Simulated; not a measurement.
Timings for AlSiH6OCl: PBE and PBE0

AlSiH6OCl has 10 atoms, and is taken here as neutral and with spin multiplicity 1. A geometry optimisation at the PBE0-D4/def2-SVP level (98 basis functions) finished in 2.0 min, on 2 threads of an Intel Xeon Platinum 8259CL (Cascade Lake). Every run below took under five minutes.

Neighbour distances at the start include: Si–Cl 2.12 Å, Al–Cl 2.64 Å, Al–O 1.74 Å, Si–H 1.47 to 1.49 Å. Geometry optimisation, computed with an electronic-structure code. Settings: def2-SVP (98 functions). PBE0-D4 took 2.0 min on 2 threads of an Intel Xeon Platinum 8259CL (Cascade Lake). Result: energy −1070.22141 hartree, dipole 4.98 D.

Neighbour distances at the start include: Si–Cl 2.14 Å, Al–Cl 2.67 Å, Al–O 1.76 Å, Si–H 1.48 to 1.51 Å. Geometry optimisation, run with an electronic-structure code. Settings: def2-SVP (98 functions). PBE took 73 s on 2 threads of an Arm Neoverse V2. Result: energy −1070.10984 hartree, dipole 4.80 D.

The PBE0-D4 run was launched with:
    dft run input.yaml --threads 2 --pin off --max-ram 3072MiB --backend cpu --events-out ev --progress --plain --runs-dir out

Each time is the wall time of a single run on a shared host, where other jobs can slow it. The program was a development build of December 2026, and later builds may differ in speed. Unless noted, its times include a search for a lower state from other starts. The results hold for the settings shown, and need not be converged.
